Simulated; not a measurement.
# CH5NOS at 3 levels of theory: results, times and hardware

CH5NOS (SMILES NC(O)S) has 9 atoms, and is taken here as neutral and with spin multiplicity 1. A run at the CCSD(T)/def2-TZVP level (160 basis functions) needed 27 s, on 2 threads of an Arm Neoverse V2. Every run below took under a minute.

Neighbour distances include: C–S 1.87 Å, C–O 1.38 Å, C–N 1.44 Å, S–H 1.35 Å. Single points, computed with an electronic-structure code. Hardware for each run: 2 threads of an Arm Neoverse V2.

| Method | Basis | Energy (hartree) | Correlation energy (hartree) | HOMO–LUMO gap (eV) | Dipole (D) | Wall time | Notes |
| --- | --- | --- | --- | --- | --- | --- | --- |
| PBE0 | def2-TZVPD (205 functions) | −569.03303 | – | 6.97 | 1.60 | 4.2 s | also forces |
| CCSD(T) | def2-TZVP (160 functions) | −568.54960 | −0.85810 | – | – | 27 s | 8 frozen orbitals |

No cost ratio is given, since the runs differ in settings.

Another geometry was used too. Neighbour distances include: C–S 1.87 Å, C–O 1.37 Å, C–N 1.43 Å, S–H 1.33 Å. Single point, run with an electronic-structure code. Settings: def2-SVP (85 functions); no search from other starts. r²SCAN-D4 took 1.2 s on 2 threads of an Arm Neoverse V2. Result: energy −568.89765 hartree.

The CCSD(T)/def2-TZVP run was launched with `dft run input.yaml --threads 2 --pin off --max-ram 4350MiB --events-out events.jsonl --progress --plain --runs-dir runs`.

Each time is the wall time of a single run on a host shared with other jobs, which makes it rough. The program was a development build of December 2026, and later builds may differ in speed. Unless noted, its times include a search for a lower state from other starts. The results hold for the settings shown, and need not be converged.
